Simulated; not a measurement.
# What PBE and RPA@PBE cost for Mo2Si

Mo2Si has 3 atoms, and is taken here as neutral and with spin multiplicity 1. A run at the RPA@PBE/def2-TZVP level (117 basis functions) took 1.9 s, on 4 threads of an AMD EPYC 7B13 (Zen 3), building on an earlier run.

Neighbour distances: Mo–Mo 2.01 Å, Mo–Si 2.39 Å. Single points, computed with an electronic-structure code. Settings: def2-TZVP (117 functions); no search from other starts; core potential; started from an earlier run. Hardware for each run: 4 threads of an AMD EPYC 7B13 (Zen 3).

| Method | Energy (hartree) | Correlation energy (hartree) | HOMO–LUMO gap (eV) | Wall time | Notes |
| --- | --- | --- | --- | --- | --- |
| PBE-D4 | −425.77275 | – | 1.53 | 0.95 s |  |
| B97M-V | −425.74410 | – | 1.70 | 3.3 s |  |
| r²SCAN-D4 | −425.86522 | – | 1.79 | 1.8 s |  |
| CAM-B3LYP-D4 | −425.67376 | – | 4.74 | 2.0 s |  |
| LC-ωPBE | −425.62843 | – | 6.52 | 2.7 s |  |
| r²SCAN0-D4 | −425.72066 | – | 3.12 | 2.2 s |  |
| PBE-QIDH | −425.47161 | – | – | 4.9 s | 5 frozen orbitals |
| MP2 | −424.92074 | −1.17275 | – | 3.6 s | 5 frozen orbitals |
| RPA@PBE | −425.16099 | −1.47259 | – | 1.9 s | 5 frozen orbitals |

No ratio to PBE-D4 is drawn for the higher levels, because of a start from an earlier run.

The RPA@PBE run was launched with `dft run in.yaml --threads 4 --pin off --events-out ev --progress --plain --max-ram 3916MiB`.

Times are wall-clock times, each measured once on a shared host, where other jobs can slow it. The times of the program are those of a development build of December 2026. The results hold for the settings shown, and need not be converged.
